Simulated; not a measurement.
# How long does HSE06 take for InGa3As4?

The system is a crystal of composition InGa3As4. A run at the HSE06 level (8 atoms, 4×2×4 k mesh) took 3.7 min, on 4 threads of an Arm Neoverse V2. Every run below took under five minutes.

Cell: 8 atoms, space group Pmm2, edges of 4.080, 8.175 and 5.779 Å, angles of 90°, 24.10 Å³ per atom. Single points with forces, stress and bands on a path, run with an electronic-structure code. Settings: no spin polarisation. Each run used 4 threads of an Arm Neoverse V2.

| Method | Basis | k mesh | Gap (eV) | Pressure (GPa) | Largest force (eV/Å) | Wall time |
| --- | --- | --- | --- | --- | --- | --- |
| PBE | PAW, 420 eV | 6×4×4 | 0.11 | 2.5 | 0.037 | 33 s |
| r²SCAN | PAW, 500 eV | 6×4×4 | 0.57 | 0.0 | 0.004 | 27 s |
| HSE06 | PAW, 420 eV | 4×2×4 | 0.96 | 0.5 | 0.063 | 3.7 min |

No ratio to PBE is drawn for r²SCAN or HSE06, since the runs differ in settings.

Starting cell: 8 atoms, space group Pmm2, edges of 4.136, 8.290 and 5.859 Å, angles of 90°, 25.12 Å³ per atom. Relaxation of cell and atoms, computed with an electronic-structure code. Settings: plane waves to 500 eV with PAW; a 6×4×4 k mesh; no spin polarisation. r²SCAN took 87 s on 4 threads of an Arm Neoverse V2. Result: relaxed volume 24.10 Å³/atom, gap 0.57 eV.

The HSE06 run was launched with `dft run input.yaml --threads 4 --pin off --max-ram 6451MiB --backend cpu --events-out ev --progress --plain --runs-dir out`.

Each time is the wall time of a single run on a host shared with other jobs, which makes it rough. The program was a development build of December 2026, and later builds may differ in speed. Gaps are read on the k mesh, which can miss the band edges. The results hold for the settings shown, and need not be converged.
